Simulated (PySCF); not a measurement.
# C3H9N3: results and run times by method

C3H9N3 (SMILES N=C(CN)CN) has 15 atoms, and is taken here as neutral and with spin multiplicity 1. A run at the PBE0/def2-SVP level (129 basis functions) finished in 5.8 s in PySCF, on 1 thread of an Arm Neoverse V1. Every run below took under a minute.

Neighbour distances: C–N 1.26 to 1.46 Å, C–C 1.51 to 1.52 Å, N–H 1.01 to 1.02 Å, C–H 1.09 to 1.10 Å. TDDFT calculation with polarisability, computed with PySCF 2.14.0 (with in-house routines). Settings: def2-SVPD (192 functions); density fitting; continuum solvent, benzene. ωB97X-D (6 singlets) took 27 s on 1 thread of an Arm Neoverse V1. Result: lowest singlet excitation 5.40 eV, HOMO–LUMO gap 10.58 eV.

The geometry is the same as above. Single point, computed with PySCF 2.14.0 (with in-house routines). Settings: def2-SVP (129 functions); density fitting; continuum solvent, benzene. PBE0 took 5.8 s on 1 thread of an Arm Neoverse V1. Result: energy −283.43047 hartree, HOMO–LUMO gap 6.89 eV, dipole 0.76 D.

Each time is the wall time of a single run on a host shared with other jobs, which makes it rough. Results belong to these settings; their convergence is not shown here.
